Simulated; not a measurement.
# Ca2S at 6 levels of theory: results, times and hardware

Ca2S has 3 atoms, and is taken here with a charge of +1 and with spin multiplicity 2. A run at the CCSD(T)/def2-TZVPP level (114 basis functions) needed 6.0 s, on 4 threads of an Intel Xeon at 2.6 GHz, building on an earlier run. Every run below took under ten seconds.

Neighbour distances: Ca–Ca 3.67 Å, Ca–S 2.45 Å. Single points, run with an electronic-structure code. Settings: unrestricted; no search from other starts; started from an earlier run. Each run used 4 threads of an Intel Xeon at 2.6 GHz.

| Method | Basis | Energy (hartree) | Correlation energy (hartree) | Wall time | Notes |
| --- | --- | --- | --- | --- | --- |
| PBE-D4 | def2-TZVP (109 functions) | −1752.64535 | – | 1.4 s | also forces |
| r²SCAN-D4 | def2-TZVP (109 functions) | −1753.15743 | – | 2.7 s |  |
| BHLYP-D4 | def2-TZVP (109 functions) | −1753.27043 | – | 2.2 s |  |
| CAM-B3LYP-D4 | def2-TZVP (109 functions) | −1753.31348 | – | 2.2 s |  |
| PBE0-D4 | def2-TZVP (109 functions) | −1752.76340 | – | 1.9 s |  |
| CCSD(T) | def2-TZVPP (114 functions) | −1751.58212 | −0.61580 | 6.0 s | 15 frozen orbitals |

No ratio to PBE-D4/def2-TZVP is drawn for the higher levels, since the runs differ in settings.

The CCSD(T)/def2-TZVPP run was launched with `dft run in.yaml --threads 4 --pin off --events-out ev --progress --plain --max-ram 3916MiB`.

Times are wall-clock times, each measured once on a host shared with other jobs, which makes it rough. The times of the program are those of a development build of December 2026. The results hold for the settings shown, and need not be converged.
